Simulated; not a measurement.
What PBEsol and HSE06 cost for Ge7Si25C32

The system is a periodic cell of composition Ge7Si25C32. A run at the HSE06 level (64 atoms, 1×1×1 shifted k mesh) took 39 s, on one NVIDIA H100 GPU and 2 threads of an AMD EPYC 7R13 (Zen 3). Every run below took under a minute.

Cell: 64 atoms, space group P1, edges of 8.801 Å, angles of 90°, 10.65 Å³ per atom. Single points with forces, populations and analysis of states, run with an electronic-structure code. Settings: a 1×1×1 shifted k mesh; no spin polarisation; symmetry off. Hardware for each run: one NVIDIA H100 GPU and 2 threads of an AMD EPYC 7R13 (Zen 3).

Method  Basis        Gap (eV)  Largest force (eV/Å)  Wall time  Notes
PBEsol  PAW, 420 eV  1.35      18.767                7.4 s      also stress and fields on a grid
r²SCAN  PAW, 500 eV  1.72      19.169                11 s
HSE06   PAW, 420 eV  –         19.430                39 s

No ratio to PBEsol is drawn for r²SCAN or HSE06, since the runs differ in settings. At one k point in this cell, the results of HSE06 may be off. The forces show that the atoms are well away from equilibrium.

The HSE06 run was launched with:
    dft run in.yaml --threads 2 --pin off --max-ram 20900MiB --runs-dir r --events-out ev --progress --plain --backend cuda --devices 0, --max-vram 18GiB

Each time is the wall time of a single run on a shared host, where other jobs can slow it. Other jobs may have used the GPU too. The program was a development build of December 2026, and later builds may differ in speed. Gaps are read on the k mesh, which can miss the band edges. The 1×1×1 mesh is coarse, and a denser one would cost more. Results belong to these settings; their convergence is not shown here.
